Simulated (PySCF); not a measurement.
What WP04 and B3LYP cost for C5H7ClN2

C5H7ClN2 (SMILES [H]N=CC(=NC)C(=C)Cl) has 15 atoms, and is taken here as neutral and with spin multiplicity 1. A run at the B3LYP/def2-SVP level (151 basis functions) finished in 15 s in PySCF, on 1 thread of an Arm Neoverse N1. Every run below took under a minute.

Neighbour distances include: C–Cl 1.74 Å, C–N 1.26 to 1.42 Å, C–C 1.33 to 1.48 Å, N–H 1.02 Å. NMR calculation with field gradients, computed with PySCF 2.14.0 (with in-house routines). Settings: pcSseg-1 (178 functions); density fitting; continuum solvent, acetonitrile. WP04 took 40 s on 1 thread of an Arm Neoverse N1. Result: mean C shielding 43.8 ppm, mean H shielding 25.53 ppm, HOMO–LUMO gap 4.11 eV.

The geometry is the same as above. Single point, run with PySCF 2.14.0 (with in-house routines). Settings: def2-SVP (151 functions); density fitting; continuum solvent, acetonitrile. B3LYP took 15 s on 1 thread of an Arm Neoverse N1. Result: energy −764.02602 hartree, HOMO–LUMO gap 4.62 eV, dipole 1.96 D.

Times are wall-clock times, each measured once on a shared host, where other jobs can slow it. The results hold for the settings shown, and need not be converged.
